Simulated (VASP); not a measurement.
# What PBE and r²SCAN cost for B6P6

The system is a supercell of composition B6P6. A run at the r²SCAN level (12 atoms, 12×12×2 k mesh) took 5.2 min in VASP, with 1 MPI rank on an Intel Xeon.

Cell: 12 atoms, edges of 3.216, 3.216 and 15.755 Å, angles of 90°, 90° and 120°, 11.76 Å³ per atom. Single point with forces and stress, computed with VASP 6.6.1. Settings: plane waves to 420 eV with PAW (B, P); a 12×12×2 k mesh; no spin polarisation. PBE took 96 s with 1 MPI rank on an Intel Xeon. Result: gap 1.30 eV, pressure −0.2 GPa.

Another structure of this composition: 12 atoms, edges of 3.208, 3.208 and 15.714 Å, angles of 90°, 90° and 120°, 11.67 Å³ per atom. Single point with forces and stress, run with VASP 6.6.1. Settings: plane waves to 460 eV with PAW (B, P); a 12×12×2 k mesh; no spin polarisation. r²SCAN took 5.2 min with 1 MPI rank on an Intel Xeon. Result: gap 1.49 eV, pressure −0.4 GPa.

The time of r²SCAN includes a first step with PBE, which took 91 s.

Each step of the r²SCAN run was launched with `mpirun -np 1 vasp_std > vasp.out`.

Each time is the wall time of a single run on a shared host, where other jobs can slow it. Gaps lie between the cell's highest filled and lowest empty level on the k mesh. The results hold for the settings shown, and need not be converged.
